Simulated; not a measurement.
# How long does HSE06 take for Ga16As16F?

The system is a supercell of composition Ga16As16F with a charge of −1 per cell. A run at the HSE06 level (33 atoms, 1×1×1 shifted k mesh) took 86 s, on 16 threads of an Intel Xeon Platinum 8259CL (Cascade Lake). Every run below took under five minutes.

Cell: 33 atoms, edges of 9.812 Å, angles of 109.5°, 22.04 Å³ per atom. Single points with forces, computed with an electronic-structure code. Settings: no spin polarisation. Hardware for each run: 16 threads of an Intel Xeon Platinum 8259CL (Cascade Lake).
- LDA (plane waves to 420 eV with PAW (an earlier set); 1×1×1 shifted mesh): 8.4 s; gap 1.87 eV, largest force 0.149 eV/Å
- PBE (plane waves to 420 eV with PAW (an earlier set); 2×2×2 shifted mesh): 19 s; gap 2.03 eV, largest force 0.022 eV/Å
- r²SCAN (plane waves to 500 eV with PAW (an earlier set); 1×1×1 shifted mesh): 13 s; gap 2.42 eV, largest force 0.132 eV/Å
- HSE06 (plane waves to 420 eV with PAW (an earlier set); 1×1×1 shifted mesh): 86 s; gap 2.93 eV, largest force 0.114 eV/Å

At the same numerical settings on the same kind of machine, HSE06 took about 10 times as long as LDA. No ratio to LDA is drawn for r²SCAN, since the runs differ in settings. The gap is 1.06 eV wider with HSE06 than with LDA. At one k point in this cell, the results of HSE06 may be off.

The HSE06 run was launched with `dft run input.yaml --threads 16 --pin off --max-ram 37683MiB --backend cpu --events-out ev --progress --plain --runs-dir out`.

Times are wall-clock times, each measured once on a host shared with other jobs, which makes it rough. The times of the program are those of a development build of December 2026. Gaps lie between the cell's highest filled and lowest empty level on the k mesh. The 1×1×1 mesh is coarse, and a denser one would cost more. The results hold for the settings shown, and need not be converged.
